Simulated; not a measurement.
BSiNH at 13 levels of theory: results, times and hardware

BSiNH has 4 atoms, and is taken here as neutral and with spin multiplicity 2. A run at the CCSD(T)/def2-QZVPP level (214 basis functions) needed 36 s, on 4 threads of an Arm Neoverse V1.

Neighbour distances: Si–N 1.68 Å, B–N 1.27 Å, B–H 1.17 Å. Single points, run with an electronic-structure code.

Method         Basis                       Energy (hartree)  Correlation energy (hartree)  Dipole (D)  Wall time  Hardware                                               Notes
BLYP           cc-pVDZ (51 functions)      −369.63914        –                             –           1.3 s      1 thread, Intel Xeon Platinum 8488C (Sapphire Rapids)  unrestricted
PBE            cc-pVDZ (51 functions)      −369.40187        –                             –           1.2 s      1 thread, Intel Xeon Platinum 8488C (Sapphire Rapids)  unrestricted
r²SCAN         cc-pVDZ (51 functions)      −369.57901        –                             1.48        2.7 s      1 thread, Intel Xeon Platinum 8488C (Sapphire Rapids)  unrestricted; also forces
HF             cc-pVDZ (51 functions)      −368.62955        –                             –           0.57 s     1 thread, Intel Xeon Platinum 8488C (Sapphire Rapids)  unrestricted
B3LYP          cc-pVDZ (51 functions)      −369.68114        –                             –           2.0 s      1 thread, Intel Xeon Platinum 8488C (Sapphire Rapids)  unrestricted
BHLYP          cc-pVDZ (51 functions)      −369.61603        –                             –           1.2 s      1 thread, Intel Xeon Platinum 8488C (Sapphire Rapids)  unrestricted
PBE0           cc-pVDZ (51 functions)      −369.43163        –                             1.54        1.4 s      1 thread, Intel Xeon Platinum 8488C (Sapphire Rapids)  unrestricted; also forces
B2PLYP         cc-pVDZ (51 functions)      −369.45282        –                             –           1.5 s      1 thread, Intel Xeon Platinum 8488C (Sapphire Rapids)  7 frozen orbitals; unrestricted
RPA@PBE        cc-pVDZ (51 functions)      −369.10274        −0.50081                      –           1.8 s      1 thread, Intel Xeon Platinum 8488C (Sapphire Rapids)  7 frozen orbitals; unrestricted
MRCISD+Q(9,9)  cc-pVDZ (51 functions)      −368.96263        –                             –           18 s       1 thread, Intel Xeon Platinum 8488C (Sapphire Rapids)  frozen core; restricted open-shell
CCSD(T)        cc-pVDZ (51 functions)      −368.97422        −0.34467                      –           4.5 s      1 thread, Intel Xeon Platinum 8488C (Sapphire Rapids)  no frozen orbitals; unrestricted
CCSD(T)        def2-TZVPP (118 functions)  −369.06830        −0.40165                      –           16 s       1 × NVIDIA H100 + 2 threads, AMD EPYC 7R13 (Zen 3)     7 frozen orbitals; unrestricted
CCSD(T)        def2-QZVPP (214 functions)  −369.10314        −0.42436                      –           36 s       4 threads, Arm Neoverse V1                             7 frozen orbitals; unrestricted
CCSDT(Q)       cc-pVDZ (51 functions)      −368.96584        −0.33628                      –           49 s       1 thread, Intel Xeon Platinum 8488C (Sapphire Rapids)  7 frozen orbitals; unrestricted

No ratio to PBE/cc-pVDZ is drawn for the higher levels, because of different hardware or settings or searches for a lower state.

Another geometry was used too. Neighbour distances: Si–N 1.73 Å, B–N 1.28 Å, B–H 1.15 Å. The geometry need not be a minimum. Single points, computed with an electronic-structure code. Settings: cc-pVDZ (51 functions); unrestricted. Each one ran with 1 thread of an Intel Xeon Platinum 8488C (Sapphire Rapids).

Method  Energy (hartree)  Correlation energy (hartree)  Wall time  Notes
PBE     −369.40243        –                             6.0 s
MP2     −368.93600        −0.30701                      2.6 s      no frozen orbitals

No ratio is drawn from the two times, because of searches for a lower state.

The CCSD(T)/def2-QZVPP run was launched with:
    dft run in.yaml --threads 4 --pin off --events-out ev --progress --plain --max-ram 9574MiB

Each time is the wall time of a single run on a host shared with other jobs, which makes it rough. Other jobs may have used the GPU too. The times of the program are those of a development build of December 2026. Unless noted, its times include a search for a lower state from other starts. Results belong to these settings; their convergence is not shown here.
